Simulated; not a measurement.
The cost of calculations on CHLi2N

CHLi2N has 5 atoms, and is taken here as neutral and with spin multiplicity 1. A run at the CCSD(T)/def2-TZVPP level (114 basis functions) finished in 6.3 s, on 1 thread of an Intel Xeon Platinum 8581C (Emerald Rapids).

Neighbour distances include: C–N 1.18 Å, Li–N 1.92 to 2.17 Å, Li–C 2.14 Å, Li–Li 2.51 Å. Single points, run with an electronic-structure code. Each run used 1 thread of an Intel Xeon Platinum 8581C (Emerald Rapids).

Method   Basis                       Energy (hartree)  Correlation energy (hartree)  HOMO–LUMO gap (eV)  Dipole (D)  Wall time  Notes
PBE0     def2-TZVPD (117 functions)  −108.41480        –                             6.27                2.55        1.8 s      also forces
CCSD(T)  def2-TZVPP (114 functions)  −108.35483        −0.47049                      –                   –           6.3 s      2 frozen orbitals

No ratio is drawn from the two times, since the runs differ in settings.

The CCSD(T)/def2-TZVPP run was launched with:
    dft run input.yaml --threads 1 --pin off --max-ram 2610MiB --events-out events.jsonl --progress --plain --runs-dir runs

Times are wall-clock times, each measured once on a shared host, where other jobs can slow it. The program was a development build of December 2026, and later builds may differ in speed. Unless noted, its times include a search for a lower state from other starts. Results belong to these settings; their convergence is not shown here.
